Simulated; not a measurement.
What BLYP and CCSD(T) cost for AlSi3H9

AlSi3H9 (SMILES [SiH3][Al]([SiH3])[SiH3]) has 13 atoms, and is taken here as neutral and with spin multiplicity 1. A run at the CCSD(T)/def2-TZVPP level (294 basis functions) took 1.8 min, on 4 threads of an Arm Neoverse V2. Every run below took under five minutes.

Neighbour distances: Al–Si 2.46 Å, Si–H 1.49 Å. Single points, computed with an electronic-structure code. Each run used 4 threads of an Arm Neoverse V2.

Method        Basis                       Energy (hartree)  Correlation energy (hartree)  HOMO–LUMO gap (eV)  Dipole (D)  Wall time  Notes
BLYP-D4       def2-TZVPP (294 functions)  −1116.31881       –                             2.95                –           2.1 s
revPBE-D4     def2-TZVPP (294 functions)  −1116.11872       –                             2.99                –           2.1 s
B97M-V        def2-TZVPP (294 functions)  −1116.04509       –                             3.23                –           9.0 s
r²SCAN-D4     def2-TZVPP (294 functions)  −1116.21276       –                             3.31                0.15        4.7 s      also forces
CAM-B3LYP-D4  def2-TZVPP (294 functions)  −1116.34613       –                             6.88                –           4.0 s
HSE06-D4      def2-TZVPP (294 functions)  −1115.81825       –                             3.91                –           3.7 s
PBE0-D4       def2-TZVPP (294 functions)  −1115.84586       –                             4.66                –           3.4 s
B2PLYP        def2-TZVPP (294 functions)  −1115.82849       –                             –                   –           6.0 s      20 frozen orbitals
MP2           def2-QZVPP (550 functions)  −1114.49744       −0.49357                      –                   –           23 s       20 frozen orbitals
RPA@PBE       def2-TZVPP (294 functions)  −1114.86699       −0.96351                      –                   –           4.8 s      20 frozen orbitals
CCSD(T)       def2-TZVPP (294 functions)  −1114.53579       −0.56540                      –                   –           1.8 min    20 frozen orbitals

With matching settings and hardware, B2PLYP/def2-TZVPP took about 2.9 times as long as BLYP-D4/def2-TZVPP, RPA@PBE/def2-TZVPP about 2.3 times and CCSD(T)/def2-TZVPP about 52 times. No ratio to BLYP-D4/def2-TZVPP is drawn for r²SCAN-D4/def2-TZVPP or MP2/def2-QZVPP, since the runs differ in settings.

The CCSD(T)/def2-TZVPP run was launched with:
    dft run in.yaml --threads 4 --pin off --events-out ev --progress --plain --max-ram 10444MiB

Each time is the wall time of a single run on a shared host, where other jobs can slow it. The times of the program are those of a development build of December 2026. Unless noted, its times include a search for a lower state from other starts. The results hold for the settings shown, and need not be converged.
